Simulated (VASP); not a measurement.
# IrPdTl: results and run times by method

The system is a crystal of composition IrPdTl. A run at the r²SCAN level (9 atoms, 6×6×10 k mesh) finished in 39 min in VASP, with 1 MPI rank on an AMD EPYC (Zen 5).

Cell: 9 atoms, space group P-62m, edges of 7.229, 7.229 and 3.698 Å, angles of 90°, 90° and 120°, 18.59 Å³ per atom. Single point with forces and stress, computed with VASP 6.6.1. Settings: plane waves to 520 eV with PAW (Ir, Pd, Tl_d); a 3×3×5 k mesh; no spin polarisation. PBE took 91 s with 1 MPI rank on an Intel Xeon 6975P-C (Granite Rapids). Result: no gap, pressure 0.0 GPa, largest force 3.767 eV/Å.

The forces show that the atoms are well away from equilibrium.

Another cell: 9 atoms, space group P-62m, edges of 7.292, 7.292 and 3.496 Å, angles of 90°, 90° and 120°, 17.89 Å³ per atom. Single point with forces and stress, run with VASP 6.6.1. Settings: plane waves to 520 eV with PAW (Ir, Pd, Tl_d); a 6×6×10 k mesh; no spin polarisation. r²SCAN took 39 min with 1 MPI rank on an AMD EPYC (Zen 5). Result: no gap, pressure 2.6 GPa, largest force 4.733 eV/Å.

The forces show that the atoms are well away from equilibrium. The time of r²SCAN includes a first step with PBE, which took 9.4 min.

Each step of the r²SCAN run was launched with `mpirun -np 1 vasp_std > vasp.out`.

Times are wall-clock times, each measured once on a shared host, where other jobs can slow it. Results belong to these settings; their convergence is not shown here.
